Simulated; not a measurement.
# C2Al: results and run times by method

C2Al has 3 atoms, and is taken here as neutral and with spin multiplicity 6, which need not be its ground state. A run at the CCSDT(Q)/cc-pVTZ level (94 basis functions) finished in 17 s, on one NVIDIA H100 GPU and 2 threads of an AMD EPYC 7R13 (Zen 3). Every run below took under a minute.

Neighbour distances: Al–C 1.93 Å. Single points, run with an electronic-structure code. Settings: unrestricted.

| Method | Basis | Energy (hartree) | Correlation energy (hartree) | Wall time | Hardware | Notes |
| --- | --- | --- | --- | --- | --- | --- |
| PBE | cc-pVTZ (94 functions) | −318.04805 | – | 3.8 s | 1 × NVIDIA H100 + 2 threads, AMD EPYC 7R13 (Zen 3) |  |
| r²SCAN | cc-pVTZ (94 functions) | −318.21949 | – | 7.5 s | 1 × NVIDIA H100 + 2 threads, AMD EPYC 7R13 (Zen 3) |  |
| HF | cc-pVTZ (94 functions) | −317.39151 | – | 3.4 s | 1 thread, AMD EPYC 7R13 (Zen 3) |  |
| B3LYP | cc-pVTZ (94 functions) | −318.30338 | – | 7.0 s | 1 × NVIDIA H100 + 2 threads, AMD EPYC 7R13 (Zen 3) |  |
| PBE0 | cc-pVTZ (94 functions) | −318.07202 | – | 7.0 s | 1 × NVIDIA H100 + 2 threads, AMD EPYC 7R13 (Zen 3) |  |
| ωB97M-V | cc-pVTZ (94 functions) | −318.24054 | – | 7.5 s | 1 × NVIDIA H100 + 2 threads, AMD EPYC 7R13 (Zen 3) |  |
| B2PLYP | cc-pVTZ (94 functions) | −318.09650 | – | 8.0 s | 1 × NVIDIA H100 + 2 threads, AMD EPYC 7R13 (Zen 3) | 7 frozen orbitals |
| MP2 | cc-pVDZ (46 functions) | −317.54775 | −0.18277 | 1.1 s | 1 thread, Arm Neoverse V2 | 7 frozen orbitals; also forces |
| RPA@PBE | cc-pVTZ (94 functions) | −317.84906 | −0.50411 | 6.0 s | 1 × NVIDIA H100 + 2 threads, AMD EPYC 7R13 (Zen 3) | 7 frozen orbitals |
| CCSD(T) | cc-pVTZ (94 functions) | −317.68145 | −0.28993 | 15 s | 1 × NVIDIA H100 + 2 threads, AMD EPYC 7R13 (Zen 3) | 7 frozen orbitals |
| CCSD(T) | def2-QZVPP (184 functions) | −317.70309 | −0.30327 | 38 s | 4 threads, Arm Neoverse V1 | 7 frozen orbitals |
| CCSDT(Q) | cc-pVTZ (94 functions) | −317.68605 | −0.29453 | 17 s | 1 × NVIDIA H100 + 2 threads, AMD EPYC 7R13 (Zen 3) | 7 frozen orbitals |

No ratio to PBE/cc-pVTZ is drawn for the higher levels, because of different hardware or settings or searches for a lower state. ⟨S²⟩ of the unrestricted determinant reaches 9.06, against 8.75 for a pure spin state. CCSDT(Q)/cc-pVTZ lies 4.60 millihartree below CCSD(T)/cc-pVTZ. The T1 diagnostic reaches 0.059, so coupled cluster is less dependable here than usual. A busy host probably lengthened several of these runs.

The CCSDT(Q)/cc-pVTZ run was launched with `dft run in.yaml --threads 2 --pin off --events-out ev --progress --plain --max-ram 24576MiB --backend cuda --devices 0, --max-vram 18GiB`.

Times are wall-clock times, each measured once on a host shared with other jobs, which makes it rough. Other jobs may have used the GPU too. The times of the program are those of a development build of December 2026. Unless noted, its times include a search for a lower state from other starts. The results hold for the settings shown, and need not be converged.
